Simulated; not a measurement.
# What PBE and CCSD(T) cost for MgBH2

MgBH2 has 4 atoms, and is taken here as neutral and with spin multiplicity 4, which need not be its ground state. A run at the CCSD(T)/def2-QZVPP level (180 basis functions) took 13 s, on 4 threads of an Arm Neoverse V1. Every run below took under a minute.

Neighbour distances: Mg–B 2.20 Å, Mg–H 1.70 Å, B–H 1.19 Å. Single points, computed with an electronic-structure code. Settings: def2-QZVPP (180 functions); unrestricted.

| Method | Energy (hartree) | Correlation energy (hartree) | Wall time | Hardware | Notes |
| --- | --- | --- | --- | --- | --- |
| BLYP | −225.91405 | – | 6.5 s | 1 thread, Arm Neoverse V1 |  |
| PBE | −225.75629 | – | 5.5 s | 1 thread, Arm Neoverse V1 |  |
| B97M-V | −225.89715 | – | 13 s | 1 thread, Arm Neoverse V1 |  |
| r²SCAN | −225.88899 | – | 8.0 s | 1 thread, Arm Neoverse V1 |  |
| HF | −225.29899 | – | 2.9 s | 1 thread, Arm Neoverse V1 |  |
| B3LYP | −225.95036 | – | 5.5 s | 1 thread, Arm Neoverse V1 |  |
| PBE0 | −225.78103 | – | 4.4 s | 1 thread, Arm Neoverse V1 |  |
| ωB97M-V | −225.87991 | – | 14 s | 1 thread, Arm Neoverse V1 |  |
| B2PLYP | −225.77447 | – | 12 s | 1 thread, Arm Neoverse V1 | 6 frozen orbitals |
| CCSD(T) | −225.42847 | −0.12947 | 13 s | 4 threads, Arm Neoverse V1 | 6 frozen orbitals |

No ratio to PBE is drawn for the higher levels, because of different hardware or searches for a lower state.

The CCSD(T) run was launched with `dft run in.yaml --threads 4 --pin off --events-out ev --progress --plain --max-ram 9574MiB`.

Times are wall-clock times, each measured once on a shared host, where other jobs can slow it. The program was a development build of December 2026, and later builds may differ in speed. Unless noted, its times include a search for a lower state from other starts. Results belong to these settings; their convergence is not shown here.
